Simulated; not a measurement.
# The cost of calculations on B9Si

B9Si has 10 atoms, and is taken here with a charge of +1 and with spin multiplicity 3, which need not be its ground state. A run at the PBE0-D4/def2-TZVP level (316 basis functions) took 16 s, on 4 threads of an Arm Neoverse V2.

Neighbour distances: B–Si 1.99 to 2.05 Å, B–B 1.58 to 1.87 Å. Single points, computed with an electronic-structure code. Settings: def2-TZVP (316 functions); unrestricted; no search from other starts. Hardware for each run: 4 threads of an Arm Neoverse V2.
- PBE-D4 (started from an earlier run): 8.0 s; energy −512.22388 hartree
- r²SCAN-D4 (started from an earlier run): 18 s; energy −512.53422 hartree
- PBE0-D4: 16 s; energy −512.26902 hartree

No ratio to PBE-D4 is drawn for r²SCAN-D4 or PBE0-D4, because of different settings or a start from an earlier run.

The PBE0-D4 run was launched with `dft run in.yaml --threads 4 --pin off --events-out ev --progress --plain --max-ram 6963MiB`.

Each time is the wall time of a single run on a shared host, where other jobs can slow it. The times of the program are those of a development build of December 2026. Results belong to these settings; their convergence is not shown here.
